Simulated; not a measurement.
# How long does RPA@HF take for SiN4H8?

SiN4H8 has 13 atoms, and is taken here with a charge of −1 and with spin multiplicity 2. A run at the RPA@HF/x2c-TZVPPall level (278 basis functions) finished in 31 s, on 4 threads of an Arm Neoverse V1.

Neighbour distances: Si–N 1.73 Å, N–H 1.02 Å. Single points, computed with an electronic-structure code. Settings: def2-TZVPD (263 functions); unrestricted; no search from other starts. Each one ran with 4 threads of an Intel Xeon at 2.5 GHz.

| Method | Energy (hartree) | Wall time | Notes |
| --- | --- | --- | --- |
| LDA | −510.56865 | 8.0 s | started from an earlier run |
| PBE-D4 | −513.13509 | 26 s | started from an earlier run |
| PBE0-D4 | −513.17096 | 38 s |  |

No ratio to PBE-D4 is drawn for PBE0-D4, since the runs differ in settings. The highest filled level lies above zero in at least one run, where the extra charge is then held only by the finite basis.

Another geometry was used too. Neighbour distances: Si–N 1.72 Å, N–H 1.01 Å. Single point, computed with an electronic-structure code. Settings: x2c-TZVPPall (278 functions); restricted open-shell. RPA@HF (9 frozen orbitals) took 31 s on 4 threads of an Arm Neoverse V1. Result: energy −513.43882 hartree, correlation energy −1.19229 hartree.

The RPA@HF/x2c-TZVPPall run was launched with `dft run in.yaml --threads 4 --pin off --events-out ev --progress --plain --max-ram 10444MiB`.

Each time is the wall time of a single run on a host shared with other jobs, which makes it rough. The times of the program are those of a development build of December 2026. Unless noted, its times include a search for a lower state from other starts. Results belong to these settings; their convergence is not shown here.
